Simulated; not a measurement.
# C4H8F2OS: results and run times by method

C4H8F2OS (SMILES CS(=O)CCC(F)F) has 16 atoms, and is taken here as neutral and with spin multiplicity 1. A run at the r²SCAN-D4/def2-SVP level (156 basis functions) took 2.2 s, on 4 threads of an Arm Neoverse V1. Every run below took under ten seconds.

Neighbour distances include: S–O 1.46 Å, C–S 1.85 to 1.88 Å, C–F 1.35 to 1.36 Å, C–C 1.52 Å. Single points, computed with an electronic-structure code. Each one ran with 4 threads of an Arm Neoverse V1.

| Method | Basis | Energy (hartree) | Wall time | Notes |
| --- | --- | --- | --- | --- |
| r²SCAN-D4 | def2-SVP (156 functions) | −829.60092 | 2.2 s | no search from other starts |
| HF | STO-3G (52 functions) | −817.20920 | 0.24 s |  |

No ratio is drawn from the two times, since the runs differ in settings.

The r²SCAN-D4/def2-SVP run was launched with `dft run input.yaml --threads 4 --pin off --max-ram 7830MiB --events-out events.jsonl --progress --plain --runs-dir runs`.

Each time is the wall time of a single run on a shared host, where other jobs can slow it. The times of the program are those of a development build of December 2026. Unless noted, its times include a search for a lower state from other starts. The results hold for the settings shown, and need not be converged.
